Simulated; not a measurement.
# What LDA and r²SCAN0 cost for AgNH4O

AgNH4O (SMILES [NH3+][Ag-][OH]) has 7 atoms, and is taken here as neutral and with spin multiplicity 3, which need not be its ground state. A run at the r²SCAN0/x2c-TZVPPall level (197 basis functions) took 6.4 min, on 2 threads of an AMD EPYC 7R13 (Zen 3). Every run below took under ten minutes.

Neighbour distances: Ag–O 1.98 Å, Ag–N 2.14 Å, O–H 0.96 Å, N–H 1.01 Å. Single points, computed with an electronic-structure code. Settings: unrestricted. Each one ran with 2 threads of an AMD EPYC 7R13 (Zen 3).

| Method | Basis | Energy (hartree) | Wall time | Notes |
| --- | --- | --- | --- | --- |
| LDA | def2-TZVP (126 functions) | −278.04487 | 9.5 s | core potential |
| r²SCAN0 | x2c-TZVPPall (197 functions) | −5447.78562 | 6.4 min |  |

No ratio is drawn from the two times, since the runs differ in settings.

The r²SCAN0/x2c-TZVPPall run was launched with `dft run in.yaml --threads 2 --pin off --events-out ev --progress --plain --max-ram 32768MiB --backend cpu`.

Times are wall-clock times, each measured once on a host shared with other jobs, which makes it rough. The times of the program are those of a development build of December 2026. Unless noted, its times include a search for a lower state from other starts. Results belong to these settings; their convergence is not shown here.
